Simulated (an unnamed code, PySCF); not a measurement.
C3H6BClO at 3 levels of theory: results, times and hardware

C3H6BClO (SMILES ClBOC1CC1) has 12 atoms, and is taken here as neutral and with spin multiplicity 1.

Neighbour distances include: B–Cl 1.72 Å, C–O 1.39 Å, B–O 1.33 Å, C–C 1.50 Å. Single points, run with the unnamed code. Each one ran with 2 threads of an Intel Xeon at 2.7 GHz.

Method     Basis                     Energy (hartree)  Wall time  Notes
r²SCAN-D4  def2-SVP (118 functions)  −677.78603        2.9 s      no search from other starts
HF         STO-3G (40 functions)     −668.56681        0.43 s

No ratio is drawn from the two times, since the runs differ in settings.

Another geometry was used too. Neighbour distances include: B–Cl 1.74 Å, C–O 1.40 Å, B–O 1.31 Å, C–C 1.50 Å. NMR calculation with field gradients and fields on a grid, computed with PySCF 2.14.0 (with in-house routines). Settings: pcSseg-1 (139 functions); density fitting; PBE0. Result: mean C shielding 163.4 ppm, mean H shielding 29.52 ppm, HOMO–LUMO gap 8.08 eV.

The r²SCAN-D4/def2-SVP run was launched with:
    dft run input.yaml --threads 2 --pin off --max-ram 4350MiB --events-out events.jsonl --progress --plain --runs-dir runs

Times are wall-clock times, each measured once on a host shared with other jobs, which makes it rough. The unnamed code was a development build of December 2026, and later builds may differ in speed. Unless noted, its times include a search for a lower state from other starts. Results belong to these settings; their convergence is not shown here.
